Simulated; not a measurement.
# How long does r²SCAN take for CH3BCl?

CH3BCl (SMILES Cl.[BH][CH]) has 6 atoms, and is taken here as neutral and with spin multiplicity 2. A run at the r²SCAN-D4/def2-SVP level (61 basis functions) needed 1.7 s, on 1 thread of an AMD EPYC 9R45 (Zen 5). Every run below took under ten seconds.

Neighbour distances: B–C 1.35 Å, Cl–H 1.28 Å, C–H 1.06 Å, B–H 1.14 Å. No bond of normal length joins CH2B and HCl, which come within 3.72 Å. Single points, run with an electronic-structure code. Settings: unrestricted. Hardware for each run: 1 thread of an AMD EPYC 9R45 (Zen 5).
- r²SCAN-D4 (def2-SVP, 61 functions; no search from other starts): 1.7 s; energy −524.55053 hartree
- HF (STO-3G, 22 functions): 0.12 s; energy −517.91321 hartree

No ratio is drawn from the two times, since the runs differ in settings. ⟨S²⟩ of the unrestricted determinant reaches 0.93, against 0.75 for a pure spin state.

The r²SCAN-D4/def2-SVP run was launched with `dft run input.yaml --threads 1 --pin off --max-ram 2610MiB --events-out events.jsonl --progress --plain --runs-dir runs`.

Each time is the wall time of a single run on a shared host, where other jobs can slow it. The program was a development build of December 2026, and later builds may differ in speed. Unless noted, its times include a search for a lower state from other starts. The results hold for the settings shown, and need not be converged.
